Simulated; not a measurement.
# How long does r²SCAN take for Mg2CdO3?

The system is a crystal of composition Mg2CdO3. A run at the r²SCAN level (12 atoms, 6×6×6 k mesh) took 70 s, on 1 thread of an Arm Neoverse V2. Every run below took under five minutes.

Cell: 12 atoms, space group C2/m, edges of 5.443, 5.443 and 5.461 Å, angles of 99.6°, 99.6° and 119.9°, 11.01 Å³ per atom. Single points with forces and stress, computed with an electronic-structure code. Settings: no spin polarisation. Each one ran with 1 thread of an Arm Neoverse V2.

| Method | Basis | k mesh | Gap (eV) | Pressure (GPa) | Largest force (eV/Å) | Wall time |
| --- | --- | --- | --- | --- | --- | --- |
| PBE | PAW, 420 eV | 4×4×4 | 1.89 | 0.0 | 0.002 | 9.4 s |
| r²SCAN | PAW, 500 eV | 6×6×6 | 2.52 | −5.2 | 0.111 | 70 s |

No cost ratio is given, since the runs differ in settings.

The r²SCAN run was launched with `dft run input.yaml --threads 1 --pin off --max-ram 2560MiB --backend cpu --events-out ev --progress --plain --runs-dir out`.

Times are wall-clock times, each measured once on a host shared with other jobs, which makes it rough. The program was a development build of December 2026, and later builds may differ in speed. Gaps are read on the k mesh, which can miss the band edges. The results hold for the settings shown, and need not be converged.
